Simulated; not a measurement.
# What PBE and PBE0 cost for CH5ISi

CH5ISi has 8 atoms, and is taken here with a charge of −1 and with spin multiplicity 2. A run at the PBE0-D4/def2-TZVPD level (184 basis functions) needed 4.5 s, on 4 threads of an Intel Xeon at 2.6 GHz, building on an earlier run. Every run below took under ten seconds.

Neighbour distances: Si–I 2.46 Å, Si–C 1.86 Å, Si–H 1.48 Å, C–H 1.09 Å. Single points, run with an electronic-structure code. Settings: def2-TZVPD (184 functions); unrestricted; no search from other starts; core potential; started from an earlier run. Hardware for each run: 4 threads of an Intel Xeon at 2.6 GHz.

| Method | Energy (hartree) | Wall time |
| --- | --- | --- |
| PBE-D4 | −628.14872 | 3.0 s |
| r²SCAN-D4 | −628.42932 | 5.5 s |
| PBE0-D4 | −628.20979 | 4.5 s |

No ratio to PBE-D4 is drawn for r²SCAN-D4 or PBE0-D4, because of a start from an earlier run. The highest filled level lies above zero in at least one run, where the extra charge is then held only by the finite basis.

The PBE0-D4 run was launched with `dft run in.yaml --threads 4 --pin off --events-out ev --progress --plain --max-ram 3916MiB`.

Each time is the wall time of a single run on a host shared with other jobs, which makes it rough. The times of the program are those of a development build of December 2026. Results belong to these settings; their convergence is not shown here.
